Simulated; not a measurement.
# What HF and r²SCAN cost for B2Cl4F2

B2Cl4F2 has 8 atoms, and is taken here as neutral and with spin multiplicity 1. A run at the r²SCAN-D4/def2-SVP level (128 basis functions) finished in 1.0 s, on 2 threads of an AMD EPYC 9R45 (Zen 5). Every run below took under ten seconds.

Neighbour distances: Cl–Cl 2.39 Å, B–Cl 1.64 to 1.79 Å, B–F 1.33 Å. No bond of normal length joins BClF2 and BCl3, which come within 2.15 Å. Single points, computed with an electronic-structure code. Hardware for each run: 2 threads of an AMD EPYC 9R45 (Zen 5).
- r²SCAN-D4 (def2-SVP, 128 functions; no search from other starts): 1.0 s; energy −2089.31261 hartree, HOMO–LUMO gap 1.62 eV
- HF (STO-3G, 56 functions): 0.24 s; energy −2063.11279 hartree

No ratio is drawn from the two times, since the runs differ in settings.

The r²SCAN-D4/def2-SVP run was launched with `dft run input.yaml --threads 2 --pin off --max-ram 6090MiB --events-out events.jsonl --progress --plain --runs-dir runs`.

Each time is the wall time of a single run on a host shared with other jobs, which makes it rough. The times of the program are those of a development build of December 2026. Unless noted, its times include a search for a lower state from other starts. Results belong to these settings; their convergence is not shown here.
